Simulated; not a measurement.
C3H4ClCuN2 at 3 levels of theory: results, times and hardware

C3H4ClCuN2 has 11 atoms, and is taken here with a charge of −1 and with spin multiplicity 2. A run at the B2PLYP/def2-TZVPD level (315 basis functions) needed 55 s, on 4 threads of an Intel Xeon at 2.6 GHz, building on an earlier run. Every run below took under five minutes.

Neighbour distances include: Cu–Cl 2.12 Å, Cu–C 1.89 Å, C–N 1.36 to 1.38 Å, C–C 1.36 Å. Single points, computed with an electronic-structure code. Settings: def2-TZVPD (315 functions); unrestricted; no search from other starts. Hardware for each run: 4 threads of an Intel Xeon at 2.6 GHz.

Method   Energy (hartree)  Wall time  Notes
PBE-D4   −2326.44317       19 s       started from an earlier run
PBE0-D4  −2326.47140       65 s
B2PLYP   −2326.50269       55 s       19 frozen orbitals; started from an earlier run

No ratio to PBE-D4 is drawn for PBE0-D4 or B2PLYP, because of different settings or a start from an earlier run. The highest filled level lies above zero in at least one run, where the extra charge is then held only by the finite basis.

The B2PLYP run was launched with:
    dft run in.yaml --threads 4 --pin off --events-out ev --progress --plain --max-ram 4787MiB

Each time is the wall time of a single run on a shared host, where other jobs can slow it. The times of the program are those of a development build of December 2026. The results hold for the settings shown, and need not be converged.
